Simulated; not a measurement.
# C6H6F2 at 3 levels of theory: results, times and hardware

C6H6F2 (SMILES FC1=C(F)C2CC2C1) has 14 atoms, and is taken here as neutral and with spin multiplicity 1. A run at the CCSD(T)/def2-SVP level (142 basis functions) needed 33 s, on 4 threads of an Arm Neoverse V1. Every run below took under a minute.

Neighbour distances: C–F 1.33 Å, C–C 1.34 to 1.53 Å, C–H 1.09 to 1.10 Å. Single points, computed with an electronic-structure code. Each run used 4 threads of an Arm Neoverse V1.

| Method | Basis | Energy (hartree) | Correlation energy (hartree) | Wall time | Notes |
| --- | --- | --- | --- | --- | --- |
| MP2 | def2-TZVPP (332 functions) | −431.13600 | −1.45888 | 8.7 s | 8 frozen orbitals |
| CCSD(T) | def2-SVP (142 functions) | −430.42541 | −1.25107 | 33 s | 8 frozen orbitals |

No cost ratio is given, since the runs differ in settings.

Another geometry was used too. Neighbour distances: C–F 1.34 Å, C–C 1.33 to 1.52 Å, C–H 1.08 to 1.09 Å. Single point, computed with an electronic-structure code. Settings: def2-SVP (142 functions); no search from other starts. r²SCAN-D4 took 1.9 s on 4 threads of an Arm Neoverse V1. Result: energy −431.32412 hartree.

The CCSD(T)/def2-SVP run was launched with `dft run input.yaml --threads 4 --pin off --max-ram 7830MiB --events-out events.jsonl --progress --plain --runs-dir runs`.

Each time is the wall time of a single run on a shared host, where other jobs can slow it. The times of the program are those of a development build of December 2026. Unless noted, its times include a search for a lower state from other starts. Results belong to these settings; their convergence is not shown here.
